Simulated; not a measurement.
What PBE and CCSD(T) cost for TaGe

TaGe has 2 atoms, and is taken here with a charge of +1 and with spin multiplicity 1. A run at the CCSD(T)/def2-QZVPP level (170 basis functions) took 38 s, on one NVIDIA H100 GPU and 2 threads of an AMD EPYC 7R13 (Zen 3). Every run below took under five minutes.

Neighbour distances: Ta–Ge 2.42 Å. Single points, computed with an electronic-structure code. Settings: core potential.

Method    Basis                       Energy (hartree)  Correlation energy (hartree)  Wall time  Hardware                                            Notes
PBE       def2-SVP (64 functions)     −2133.03633       –                             94 s       1 thread, Arm Neoverse V1                           unrestricted
revPBE    def2-SVP (64 functions)     −2133.22996       –                             84 s       1 thread, Arm Neoverse V1                           unrestricted
r²SCAN    def2-SVP (64 functions)     −2133.33567       –                             4.1 min    1 thread, Arm Neoverse V1                           unrestricted
HF        def2-SVP (64 functions)     −2131.12481       –                             19 s       1 thread, Arm Neoverse V1                           unrestricted
B3LYP     def2-SVP (64 functions)     −2133.38189       –                             40 s       1 thread, Arm Neoverse V1                           unrestricted
PBE0      def2-SVP (64 functions)     −2133.03623       –                             49 s       1 thread, Arm Neoverse V1                           unrestricted
ωB97M-V   def2-SVP (64 functions)     −2133.10593       –                             3.4 min    1 thread, Arm Neoverse V1                           unrestricted
B2PLYP    def2-SVP (64 functions)     −2132.70561       –                             2.0 min    1 thread, Arm Neoverse V1                           18 frozen orbitals; unrestricted
MP2       def2-SVP (64 functions)     −2131.22280       −0.09798                      29 s       1 thread, Arm Neoverse V1                           18 frozen orbitals; unrestricted
RPA@PBE   def2-SVP (64 functions)     −2131.35840       −0.30237                      1.8 min    1 thread, Arm Neoverse V1                           18 frozen orbitals; unrestricted
CCSD(T)   def2-SVP (64 functions)     −2131.27787       −0.21546                      44 s       1 thread, Arm Neoverse V1                           18 frozen orbitals
CCSD(T)   def2-QZVPP (170 functions)  −2131.63687       −0.25598                      38 s       1 × NVIDIA H100 + 2 threads, AMD EPYC 7R13 (Zen 3)  18 frozen orbitals
CCSDT(Q)  def2-SVP (64 functions)     −2131.28345       −0.22104                      78 s       1 thread, Arm Neoverse V1                           18 frozen orbitals

At the same numerical settings on the same kind of machine, CCSDT(Q)/def2-SVP took about 1.8 times as long as CCSD(T)/def2-SVP. ⟨S²⟩ of the unrestricted determinant reaches 2.76, against 0.00 for a pure spin state. CCSDT(Q)/def2-SVP lies 5.58 millihartree below CCSD(T)/def2-SVP. The T1 diagnostic reaches 0.076, so coupled cluster is less dependable here than usual.

The CCSD(T)/def2-QZVPP run was launched with:
    dft run in.yaml --threads 2 --pin off --events-out ev --progress --plain --max-ram 15360MiB --backend cuda --devices 0, --max-vram 18GiB

Each time is the wall time of a single run on a shared host, where other jobs can slow it. Other jobs may have used the GPU too. The times of the program are those of a development build of December 2026. Unless noted, its times include a search for a lower state from other starts. Results belong to these settings; their convergence is not shown here.
